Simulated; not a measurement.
# The cost of calculations on AlSi3H2

AlSi3H2 (SMILES [SiH][Si]1=[Si][AlH]1) has 6 atoms, and is taken here as neutral and with spin multiplicity 2. A run at the r²SCAN-D4/def2-SVP level (82 basis functions) took 3.6 s, on 1 thread of an Intel Xeon 6975P-C (Granite Rapids). Every run below took under ten seconds.

Neighbour distances: Si–Si 2.23 to 2.30 Å, Al–Si 2.36 to 2.54 Å, Si–H 1.53 Å, Al–H 1.69 Å. Single points, computed with an electronic-structure code. Settings: unrestricted. Each run used 1 thread of an Intel Xeon 6975P-C (Granite Rapids).

| Method | Basis | Energy (hartree) | Wall time | Notes |
| --- | --- | --- | --- | --- |
| r²SCAN-D4 | def2-SVP (82 functions) | −1111.53677 | 3.6 s | no search from other starts |
| HF | STO-3G (38 functions) | −1096.72734 | 1.9 s |  |

No ratio is drawn from the two times, since the runs differ in settings. ⟨S²⟩ of the unrestricted determinant reaches 1.76, against 0.75 for a pure spin state.

The r²SCAN-D4/def2-SVP run was launched with `dft run input.yaml --threads 1 --pin off --max-ram 2610MiB --events-out events.jsonl --progress --plain --runs-dir runs`.

Each time is the wall time of a single run on a shared host, where other jobs can slow it. The times of the program are those of a development build of December 2026. Unless noted, its times include a search for a lower state from other starts. The results hold for the settings shown, and need not be converged.
